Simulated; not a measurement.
# Timings for CH4ClNOSi: CAM-B3LYP and revPBE0

CH4ClNOSi (SMILES OC(Cl)=N[SiH3]) has 9 atoms, and is taken here as neutral and with spin multiplicity 3, which need not be its ground state. A run at the revPBE0-D4/ANO-RCC-VTZP level (214 basis functions) finished in 1.9 min, on 4 threads of an Arm Neoverse V1. Every run below took under five minutes.

Neighbour distances include: C–Cl 1.75 Å, Si–N 1.73 Å, C–O 1.33 Å, C–N 1.24 Å. Single points, run with an electronic-structure code. Settings: unrestricted. Hardware for each run: 4 threads of an Arm Neoverse V1.

| Method | Basis | Energy (hartree) | Dipole (D) | Wall time | Notes |
| --- | --- | --- | --- | --- | --- |
| CAM-B3LYP | 6-31G (61 functions) | −919.76522 | 2.86 | 6.5 s | also forces |
| revPBE0-D4 | ANO-RCC-VTZP (214 functions) | −922.05333 | – | 1.9 min |  |

No ratio is drawn from the two times, since the runs differ in settings.

The revPBE0-D4/ANO-RCC-VTZP run was launched with `dft run in.yaml --threads 4 --pin off --events-out ev --progress --plain --max-ram 10444MiB`.

Each time is the wall time of a single run on a shared host, where other jobs can slow it. The program was a development build of December 2026, and later builds may differ in speed. Unless noted, its times include a search for a lower state from other starts. The results hold for the settings shown, and need not be converged.
